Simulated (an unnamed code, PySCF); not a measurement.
# CH16Si9: results and run times by method

CH16Si9 has 26 atoms, and is taken here as neutral and with spin multiplicity 1.

Neighbour distances: Si–Si 2.34 to 2.39 Å, Si–C 2.12 Å, Si–H 1.50 to 1.70 Å, C–H 1.10 to 1.11 Å. The geometry comes from a search for a transition state. Single points, computed with the unnamed code. Settings: def2-TZVPP. Each run used one NVIDIA H100 GPU and 4 threads of an AMD EPYC 7R13 (Zen 3).

| Method | Energy (hartree) | Dipole (D) | Wall time | Notes |
| --- | --- | --- | --- | --- |
| LDA | −2642.37391 | 3.79 | 5.7 s | also forces |
| PBE-D4 | −2651.87542 | 3.84 | 8.2 s | also forces |
| B97M-V | −2652.58507 | 4.13 | 9.1 s | also forces |
| r²SCAN-D4 | −2652.98536 | 4.00 | 8.5 s | also forces |
| B3LYP-D4 | −2653.46826 | 3.97 | 8.2 s | also forces |
| PBE0-D4 | −2652.13402 | 4.02 | 8.2 s | also forces |
| ωB97M-V | −2652.96916 | 4.13 | 9.2 s | also forces |
| PBE-QIDH | −2651.30339 | – | 7.2 s |  |
| MP2 | −2648.88169 | – | 5.2 s |  |
| CCSD(T) | −2649.09555 | – | 3.0 min |  |

No ratio to PBE-D4 is drawn for the higher levels, because of different settings or a GPU on a shared host.

Neighbour distances: Si–Si 2.34 to 2.39 Å, Si–C 2.12 Å, Si–H 1.50 to 1.70 Å, C–H 1.10 to 1.11 Å. The geometry comes from a search for a transition state. Single points, computed with PySCF 2.14.0. Settings: density fitting. Each one ran with 8 threads of an Intel Xeon Platinum 8488C (Sapphire Rapids).

| Method | Basis | Energy (hartree) | Correlation energy (hartree) | HOMO–LUMO gap (eV) | Dipole (D) | Notes |
| --- | --- | --- | --- | --- | --- | --- |
| PBE-D4 | def2-TZVPP (633 functions) | −2651.87571 | – | 2.49 | 3.83 |  |
| r²SCAN-D4 | def2-TZVPP (633 functions) | −2652.98559 | – | 2.75 | 3.99 |  |
| ωB97M-V | def2-TZVPP (633 functions) | −2652.96943 | – | 7.45 | 4.11 |  |
| PBE-QIDH | def2-TZVPP (633 functions) | −2651.30317 | – | – | – | 46 frozen orbitals |
| MP2 | def2-TZVPP (633 functions) | −2648.88077 | −1.31662 | – | – | 46 frozen orbitals |
| CCSD(T) | def2-SVP (256 functions) | −2647.87076 | −1.25672 | – | – | 46 frozen orbitals |

The CCSD(T)/def2-SVP run was launched with `python input.py`.

Each time is the wall time of a single run on a host shared with other jobs, which makes it rough. Other jobs may have used the GPU too. The times of the unnamed code are those of a development build of December 2026. Unless noted, its times include a search for a lower state from other starts. The results hold for the settings shown, and need not be converged.
